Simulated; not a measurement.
# CH3Cl5OW at 10 levels of theory: results, times and hardware

CH3Cl5OW has 11 atoms, and is taken here as neutral and with spin multiplicity 1. A run at the CCSD(T)/def2-SVP level (137 basis functions) finished in 57 s, on 8 threads of an Arm Neoverse V1.

Neighbour distances: W–Cl 2.30 to 2.34 Å, W–O 1.83 Å, C–O 1.39 Å, C–H 1.10 Å. Single points, run with an electronic-structure code. Settings: core potential. Hardware for each run: 8 threads of an Arm Neoverse V1.

| Method | Basis | Energy (hartree) | Dipole (D) | Wall time | Notes |
| --- | --- | --- | --- | --- | --- |
| LDA | def2-TZVPP | −2475.20700 | 3.74 | 13 s | also forces |
| PBE-D4 | def2-TZVPP | −2482.61500 | 3.67 | 12 s | also forces |
| B97M-V | def2-TZVPP | −2483.00043 | 3.66 | 23 s | also forces |
| r²SCAN-D4 | def2-TZVPP | −2483.45618 | 3.76 | 14 s | also forces |
| B3LYP-D4 | def2-TZVPP | −2483.72312 | 3.64 | 18 s | also forces |
| PBE0-D4 | def2-TZVPP | −2482.71971 | 3.68 | 18 s | also forces |
| ωB97M-V | def2-TZVPP | −2483.33945 | 3.66 | 33 s | also forces |
| B2PLYP | def2-TZVPP | −2482.74405 | – | 24 s |  |
| MP2 | def2-TZVPP | −2480.52877 | – | 17 s |  |
| CCSD(T) | def2-SVP (137 functions) | −2479.15696 | – | 57 s |  |

At the same numerical settings on the same kind of machine, r²SCAN-D4/def2-TZVPP took about 1.2 times as long as PBE-D4/def2-TZVPP, and ωB97M-V/def2-TZVPP about 2.7 times. No ratio to PBE-D4/def2-TZVPP is drawn for B2PLYP/def2-TZVPP, MP2/def2-TZVPP or CCSD(T)/def2-SVP, since the runs differ in settings.

The CCSD(T)/def2-SVP run was launched with `dft run input.yaml --threads 8 --pin off --max-ram 18432MiB --backend cpu --events-out ev --progress --plain --runs-dir out`.

Each time is the wall time of a single run on a shared host, where other jobs can slow it. The program was a development build of December 2026, and later builds may differ in speed. Unless noted, its times include a search for a lower state from other starts. The results hold for the settings shown, and need not be converged.
